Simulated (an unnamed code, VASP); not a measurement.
# The cost of calculations on RbLuO2

The system is a crystal of composition RbLuO2. A relaxation of cell and atoms at the r²SCAN+rVV10 level (4 atoms, 8×8×8 k mesh) finished in 2.7 min in the unnamed code, on 2 threads of an Arm Neoverse V1.

Starting cell: 4 atoms, space group R3m, edges of 7.393 Å, angles of 28.8°, 20.68 Å³ per atom. Relaxation of cell and atoms, computed with the unnamed code. Settings: plane waves to 500 eV with PAW; an 8×8×8 k mesh; no spin polarisation. r²SCAN+rVV10 took 2.7 min on 2 threads of an Arm Neoverse V1. Result: relaxed volume 20.59 Å³/atom, gap 2.33 eV.

The cell is the same as at the start above. Single point with forces and stress, computed with VASP 6.6.1. Settings: plane waves to 600 eV with PAW (Lu, O, Rb_sv); an 8×8×8 k mesh; no spin polarisation; PBEsol. Result: gap 2.01 eV, pressure 0.5 GPa, largest force 0.150 eV/Å.

The r²SCAN+rVV10 run was launched with `dft run input.yaml --threads 2 --pin off --max-ram 2211MiB --backend cpu --events-out ev --progress --plain --runs-dir out`.

Each time is the wall time of a single run on a host shared with other jobs, which makes it rough. The unnamed code was a development build of December 2026, and later builds may differ in speed. Gaps are read on the k mesh, which can miss the band edges. Results belong to these settings; their convergence is not shown here.
